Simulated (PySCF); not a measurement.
# C6H9F3O2 at 2 levels of theory: results, times and hardware

C6H9F3O2 (SMILES COC(=O)C(C)CC(F)(F)F) has 20 atoms, and is taken here as neutral and with spin multiplicity 1. An NMR calculation at the B3LYP/pcSseg-2 level (522 basis functions) finished in 93 s in PySCF, on 2 threads of an AMD EPYC 7R13 (Zen 3). Every run below took under five minutes.

Neighbour distances: C–F 1.34 Å, C–O 1.20 to 1.42 Å, C–C 1.51 to 1.53 Å, C–H 1.10 Å. NMR calculations, run with PySCF 2.14.0 (with in-house routines). Settings: density fitting. Hardware for each run: 2 threads of an AMD EPYC 7R13 (Zen 3).

| Method | Basis | Mean C shielding (ppm) | Mean H shielding (ppm) | HOMO–LUMO gap (eV) | Wall time | Notes |
| --- | --- | --- | --- | --- | --- | --- |
| B3LYP | pcSseg-2 (522 functions) | 98.5 | 29.01 | 7.73 | 93 s |  |
| PBE0 | pcSseg-1 (232 functions) | 107.3 | 28.94 | 8.33 | 25 s | also field gradients |

No ratio is drawn from the two times, since the runs differ in settings.

Times are wall-clock times, each measured once on a shared host, where other jobs can slow it. The results hold for the settings shown, and need not be converged.
